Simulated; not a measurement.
# C2Al2Cl4N2S2 at 3 levels of theory: results, times and hardware

C2Al2Cl4N2S2 has 12 atoms, and is taken here with a charge of −1 and with spin multiplicity 2. A run at the PBE0-D4/def2-TZVP level (420 basis functions) needed 51 s, on 4 threads of an Arm Neoverse V2.

Neighbour distances include: Al–Cl 2.09 Å, Al–Al 2.88 Å, C–S 1.55 Å, Al–N 1.94 Å. Single points, computed with an electronic-structure code. Settings: def2-TZVP (420 functions); unrestricted; no search from other starts. Each one ran with 4 threads of an Arm Neoverse V2.
- PBE-D4 (started from an earlier run): 21 s; energy −3306.88773 hartree
- PBE0-D4: 51 s; energy −3307.12872 hartree
- r²SCAN0-D4 (started from an earlier run): 70 s; energy −3308.06480 hartree

No ratio to PBE-D4 is drawn for PBE0-D4 or r²SCAN0-D4, because of different settings or a start from an earlier run. The highest filled level lies above zero in at least one run, where the extra charge is then held only by the finite basis.

The PBE0-D4 run was launched with `dft run in.yaml --threads 4 --pin off --events-out ev --progress --plain --max-ram 6963MiB`.

Times are wall-clock times, each measured once on a host shared with other jobs, which makes it rough. The times of the program are those of a development build of December 2026. The results hold for the settings shown, and need not be converged.
